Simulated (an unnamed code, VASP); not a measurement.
# How long does G₀W₀@PBE take for GeSi?

The system is a crystal of composition GeSi. A run at the G₀W₀@PBE level (4 atoms, 4×4×2 k mesh) took 27 min in VASP, with 1 MPI rank on an AMD EPYC (Zen 5).

Cell: 4 atoms, space group Pmma, edges of 3.925, 3.931 and 5.537 Å, angles of 90°, 21.36 Å³ per atom. Single points, computed with VASP 6.6.1. Settings: no spin polarisation.

| Method | Basis | k mesh | Gap (eV) | Pressure (GPa) | Largest force (eV/Å) | Wall time | Hardware | Notes |
| --- | --- | --- | --- | --- | --- | --- | --- | --- |
| PBE | PAW (Ge_d, Si), 500 eV | 4×4×2 | 0.37 | 2.2 | 0.102 | 40 s | 1 MPI rank, Intel Xeon (Emerald Rapids) | also forces and stress |
| r²SCAN | PAW (Ge_d, Si), 550 eV | 4×4×2 | 0.61 | 0.1 | 0.037 | 80 s | 1 MPI rank, Intel Xeon | also forces, stress and fields on a grid |
| HSE06 | PAW (Ge_d, Si), 410 eV | 4×4×2 | 0.98 | −0.1 | 0.043 | 24 min | 1 MPI rank, Intel Xeon | also forces, stress and fields on a grid |
| HSE06 | PAW (Ge_d, Si), 410 eV | 4×4×4 | 0.97 | −0.1 | 0.039 | 63 min | 1 MPI rank, Intel Xeon | also forces and stress |
| PBE0 | PAW (Ge_d, Si), 410 eV | 4×4×4 | 1.64 | −0.3 | 0.036 | 57 min | 1 MPI rank, AMD EPYC (Zen 5) | also forces, stress and fields on a grid |
| G₀W₀@LDA | PAW (Ge_d_GW, Si_GW), 500 eV | 4×4×2 | 0.77 | – | – | 29 min | 1 MPI rank, AMD EPYC (Zen 5) | 339 bands; screening to 140 eV; PRECFOCK = Fast |
| G₀W₀@PBE | PAW (Ge_d_GW, Si_GW), 500 eV | 4×4×2 | 0.84 | – | – | 27 min | 1 MPI rank, AMD EPYC (Zen 5) | 339 bands; screening to 140 eV; PRECFOCK = Fast |
| G₀W₀@r²SCAN | PAW (Ge_d_GW, Si_GW), 500 eV | 4×4×2 | 0.96 | – | – | 26 min | 1 MPI rank, Intel Xeon | 339 bands; screening to 140 eV; PRECFOCK = Fast |

No ratio to PBE is drawn for the higher levels, since the runs differ in hardware and settings. The 0.77 eV of G₀W₀@LDA is a quasiparticle gap; its starting point has 0.25 eV. The times of r²SCAN, HSE06 (4×4×2 mesh), HSE06 (4×4×4 mesh) and PBE0 include a first step with PBE, which took 20 s, 17 s, 24 s and 22 s. Of the 26 min for G₀W₀@r²SCAN, the GW step itself took 16 min.

Starting cell: 4 atoms, space group Pmma, edges of 3.921, 3.921 and 5.545 Å, angles of 90°, 21.31 Å³ per atom. Relaxations of cell and atoms, run with the unnamed code. Further output: fields on a grid. Settings: no spin polarisation. Hardware for each run: 2 threads of an Intel Xeon Platinum 8259CL (Cascade Lake).

| Method | Basis | k mesh | Relaxed volume (Å³/atom) | Gap (eV) |
| --- | --- | --- | --- | --- |
| PBE | PAW, 420 eV | 10×10×6 | 21.97 | 0.26 |
| r²SCAN | PAW (an earlier set), 500 eV | 8×8×6 | 21.35 | 0.60 |

Each step of the G₀W₀@PBE run was launched with `mpirun -np 1 vasp_std > vasp.out`.

Times are wall-clock times, each measured once on a host shared with other jobs, which makes it rough. Gaps are read on the k mesh, which can miss the band edges. Results belong to these settings; their convergence is not shown here.
